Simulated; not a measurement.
# Sr4Zr3O10 at 2 levels of theory: results, times and hardware

The system is a slab of composition Sr4Zr3O10. A run at the HSE06 level (17 atoms, 6×6×1 k mesh) needed 20 s, on one NVIDIA H100 GPU and 2 threads of an AMD EPYC 7R13 (Zen 3). Every run below took under a minute.

Cell: 17 atoms, edges of 4.130, 4.130 and 26.390 Å, angles of 90°. Single points, computed with an electronic-structure code. Settings: plane waves to 420 eV with PAW (an earlier set); no spin polarisation. Each one ran with one NVIDIA H100 GPU and 2 threads of an AMD EPYC 7R13 (Zen 3).

| Method | k mesh | Gap (eV) | Wall time | Notes |
| --- | --- | --- | --- | --- |
| PBEsol | 10×10×1 | 3.13 | 8.2 s | also forces |
| HSE06 | 6×6×1 | 4.63 | 20 s |  |

No ratio is drawn from the two times, since the runs differ in settings.

Each time is the wall time of a single run on a shared host, where other jobs can slow it. Other jobs may have used the GPU too. The times of the program are those of a development build of December 2026. Gaps lie between the cell's highest filled and lowest empty level on the k mesh. The results hold for the settings shown, and need not be converged.
